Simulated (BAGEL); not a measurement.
# How long does PBE0 take for C3H3ClN?

C3H3ClN (SMILES C[c+]1nc1Cl) has 8 atoms, and is taken here with a charge of +1 and with spin multiplicity 1. A run at the PBE0/cc-pVDZ level (89 basis functions) needed 11 s in BAGEL, on 1 thread of an Arm Neoverse V2. Every run below took under a minute.

Neighbour distances: C–Cl 1.60 Å, C–N 1.34 to 1.35 Å, C–C 1.40 to 1.42 Å, C–H 1.09 to 1.10 Å. Single points, run with BAGEL 1.2.2. Settings: density fitting with qzvpp-jkfit. Each one ran with 1 thread of an Arm Neoverse V2.
- HF (cc-pVDZ, 89 functions): 1.6 s; energy −628.95680 hartree, HOMO–LUMO gap 14.57 eV
- B3LYP (6-31G*, 80 functions): 8.1 s; energy −630.67771 hartree, HOMO–LUMO gap 6.02 eV
- PBE0 (cc-pVDZ, 89 functions): 11 s; energy −630.35601 hartree, HOMO–LUMO gap 6.51 eV

No ratio to HF/cc-pVDZ is drawn for B3LYP/6-31G* or PBE0/cc-pVDZ, because of different settings or a very short run.

The PBE0/cc-pVDZ run was launched with `BAGEL_NUM_THREADS=1 BAGEL dft.json > dft.out`.

Each time is the wall time of a single run on a shared host, where other jobs can slow it. Results belong to these settings; their convergence is not shown here.
